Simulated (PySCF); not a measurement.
# The cost of calculations on C2H7BBrS2

C2H7BBrS2 (SMILES CS[BH-](Br)SC) has 13 atoms, and is taken here with a charge of −1 and with spin multiplicity 1. An NMR calculation at the PBE0/pcSseg-1 level (175 basis functions) took 20 s in PySCF, on 1 thread of an Arm Neoverse V1. Every run below took under a minute.

Neighbour distances include: B–Br 2.15 Å, C–S 1.81 Å, B–S 1.89 Å, C–H 1.10 Å. NMR calculation, computed with PySCF 2.14.0 (with in-house routines). Settings: pcSseg-1 (175 functions); density fitting. PBE0 took 20 s on 1 thread of an Arm Neoverse V1. Result: mean C shielding 164.6 ppm, mean H shielding 29.19 ppm, HOMO–LUMO gap 6.71 eV.

The geometry is the same as above. Single point, computed with PySCF 2.14.0 (with in-house routines). Settings: ma-def2-SVP (169 functions); density fitting. ωB97X-D3(BJ) took 11 s on 1 thread of an Arm Neoverse V1. Result: energy −3475.36730 hartree, HOMO–LUMO gap 9.10 eV.

Times are wall-clock times, each measured once on a host shared with other jobs, which makes it rough. The results hold for the settings shown, and need not be converged.
